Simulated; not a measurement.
# Timings for MoN2H4O2: PBE, B3LYP and more

MoN2H4O2 has 9 atoms, and is taken here with a charge of +1 and with spin multiplicity 2. A run at the B3LYP-D4/def2-TZVP level (188 basis functions) finished in 8.5 s, on 2 threads of an Arm Neoverse V1, building on an earlier run. Every run below took under a minute.

Neighbour distances: Mo–O 1.68 Å, Mo–N 1.93 Å, N–H 1.02 Å. Single points, computed with an electronic-structure code. Settings: def2-TZVP (188 functions); unrestricted; no search from other starts; core potential; started from an earlier run. Each one ran with 2 threads of an Arm Neoverse V1.

| Method | Energy (hartree) | Wall time |
| --- | --- | --- |
| PBE-D4 | −330.27272 | 6.5 s |
| revPBE-D4 | −330.51961 | 7.0 s |
| r²SCAN-D4 | −330.41450 | 12 s |
| HF | −328.33926 | 11 s |
| B3LYP-D4 | −330.51890 | 8.5 s |
| LC-ωPBE | −330.30223 | 16 s |
| PBE0-D4 | −330.18265 | 8.0 s |

No ratio to PBE-D4 is drawn for the higher levels, because of a start from an earlier run. ⟨S²⟩ of the unrestricted determinant reaches 1.57, against 0.75 for a pure spin state.

The B3LYP-D4 run was launched with `dft run in.yaml --threads 2 --pin off --events-out ev --progress --plain --max-ram 4352MiB`.

Times are wall-clock times, each measured once on a host shared with other jobs, which makes it rough. The times of the program are those of a development build of December 2026. Results belong to these settings; their convergence is not shown here.
